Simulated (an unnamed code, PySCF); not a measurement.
# What CCSD(T) cost for C2H5O2S

C2H5O2S (SMILES [CH2-]S(C)(=O)=O) has 10 atoms, and is taken here with a charge of −1 and with spin multiplicity 1. A run at the CCSD(T)/def2-TZVPPD level (290 basis functions) needed 6.0 s in the unnamed code, on one NVIDIA H100 GPU and 2 threads of an AMD EPYC 7R13 (Zen 3).

Neighbour distances: S–O 1.46 Å, C–S 1.65 to 1.81 Å, C–H 1.08 to 1.09 Å. Single points, computed with the unnamed code. Each run used one NVIDIA H100 GPU and 2 threads of an AMD EPYC 7R13 (Zen 3).

| Method | Basis | Energy (hartree) | Correlation energy (hartree) | HOMO–LUMO gap (eV) | Wall time | Notes |
| --- | --- | --- | --- | --- | --- | --- |
| LDA | def2-TZVPPD (290 functions) | −624.80497 | – | 2.99 | 6.5 s |  |
| revPBE-D4 | def2-TZVPPD (290 functions) | −627.85459 | – | 2.69 | 7.0 s |  |
| B97M-V | def2-TZVPPD (290 functions) | −627.82200 | – | 3.09 | 5.5 s |  |
| r²SCAN-D4 | def2-TZVPPD (290 functions) | −627.82646 | – | 3.60 | 5.5 s | also forces |
| HSE06-D4 | def2-TZVPPD (290 functions) | −627.56025 | – | 3.70 | 6.0 s |  |
| PBE0-D4 | def2-TZVPPD (290 functions) | −627.57955 | – | 4.39 | 6.0 s |  |
| r²SCANh-D4 | def2-TZVPPD (290 functions) | −627.80942 | – | 4.13 | 4.6 s |  |
| PBE-QIDH | def2-TZVPPD (290 functions) | −627.45712 | – | – | 4.8 s | 9 frozen orbitals |
| MP2 | def2-QZVPPD (502 functions) | −627.09655 | −1.11497 | – | 8.5 s | 9 frozen orbitals |
| RPA@PBE | def2-TZVPPD (290 functions) | −627.51828 | −1.63125 | – | 9.5 s | 9 frozen orbitals |
| CCSD(T) | def2-TZVPPD (290 functions) | −627.06447 | −1.10598 | – | 6.0 s | 9 frozen orbitals |

No ratio to LDA/def2-TZVPPD is drawn for the higher levels, because of different settings or a GPU on a shared host. The highest filled level lies above zero in at least one run, where the extra charge is then held only by the finite basis.

Another geometry was used too. Neighbour distances: S–O 1.47 to 1.48 Å, C–S 1.72 to 1.86 Å, C–H 1.08 to 1.09 Å. Single points, computed with PySCF 2.14.0. Each one ran with 1 thread of an Intel Xeon Platinum 8375C (Ice Lake).

| Method | Basis | Energy (hartree) | Correlation energy (hartree) | HOMO–LUMO gap (eV) | Notes |
| --- | --- | --- | --- | --- | --- |
| PBE | cc-pVDZ (99 functions) | −627.34850 | – | 4.66 | also forces |
| HF | def2-SVP (99 functions) | −625.46810 | – | 12.61 | also forces |
| PBE0 | def2-SVP (99 functions) | −627.08655 | – | 6.79 | also forces |
| B2PLYP | def2-SVP (99 functions) | −627.10297 | – | – | 9 frozen orbitals |
| MP2 | aug-cc-pVDZ (164 functions) | −626.69795 | −0.87214 | – | 9 frozen orbitals; also forces |

The highest filled level lies above zero in at least one run, where the extra charge is then held only by the finite basis.

The CCSD(T)/def2-TZVPPD run was launched with `dft run in.yaml --threads 2 --pin off --events-out ev --progress --plain --max-ram 32768MiB --backend cuda --devices 0, --max-vram 18GiB`.

Each time is the wall time of a single run on a shared host, where other jobs can slow it. Other jobs may have used the GPU too. The times of the unnamed code are those of a development build of December 2026. Unless noted, its times include a search for a lower state from other starts. Results belong to these settings; their convergence is not shown here.
